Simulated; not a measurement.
# C19H14N2Se4: results and run times by method

C19H14N2Se4 has 39 atoms, and is taken here with a charge of −1 and with spin multiplicity 2. A run at the PBE0-D4/def2-TZVP level (927 basis functions) finished in 20 s, on one NVIDIA H100 GPU and 2 threads of an AMD EPYC 7R13 (Zen 3). Every run below took under a minute.

Neighbour distances: C–Se 1.88 to 1.90 Å, C–N 1.17 to 1.45 Å, C–C 1.39 to 1.43 Å, C–H 1.09 to 1.11 Å. Single points, computed with an electronic-structure code. Settings: def2-TZVP (927 functions); unrestricted; no search from other starts; density fitting. Each run used one NVIDIA H100 GPU and 2 threads of an AMD EPYC 7R13 (Zen 3).

| Method | Energy (hartree) | Wall time | Notes |
| --- | --- | --- | --- |
| PBE-D4 | −10446.05896 | 10 s | started from an earlier run |
| PBE0-D4 | −10446.39235 | 20 s |  |

No cost ratio is given, since the runs differ in settings.

The PBE0-D4 run was launched with `dft run in.yaml --threads 2 --pin off --events-out ev --progress --plain --max-ram 32768MiB --backend cuda --devices 0, --max-vram 18GiB`.

Times are wall-clock times, each measured once on a host shared with other jobs, which makes it rough. Other jobs may have used the GPU too. The program was a development build of December 2026, and later builds may differ in speed. Results belong to these settings; their convergence is not shown here.
